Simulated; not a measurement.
# Timings for COS2Te: HF and r²SCAN

COS2Te (SMILES O=C1SS1=[Te]) has 5 atoms, and is taken here as neutral and with spin multiplicity 1. A run at the r²SCAN-D4/def2-SVP level (90 basis functions) finished in 3.6 s, on 1 thread of an Arm Neoverse V1. Every run below took under ten seconds.

Neighbour distances: Te–S 2.30 Å, S–S 2.37 Å, C–S 1.67 to 1.86 Å, C–O 1.17 Å. Single points, run with an electronic-structure code. Each one ran with 1 thread of an Arm Neoverse V1.

| Method | Basis | Energy (hartree) | Wall time | Notes |
| --- | --- | --- | --- | --- |
| r²SCAN-D4 | def2-SVP (90 functions) | −1177.36617 | 3.6 s | no search from other starts; core potential |
| HF | STO-3G (55 functions) | −7444.63067 | 1.7 s |  |

No ratio is drawn from the two times, since the runs differ in settings.

The r²SCAN-D4/def2-SVP run was launched with `dft run input.yaml --threads 1 --pin off --max-ram 2610MiB --events-out events.jsonl --progress --plain --runs-dir runs`.

Each time is the wall time of a single run on a host shared with other jobs, which makes it rough. The program was a development build of December 2026, and later builds may differ in speed. Unless noted, its times include a search for a lower state from other starts. Results belong to these settings; their convergence is not shown here.
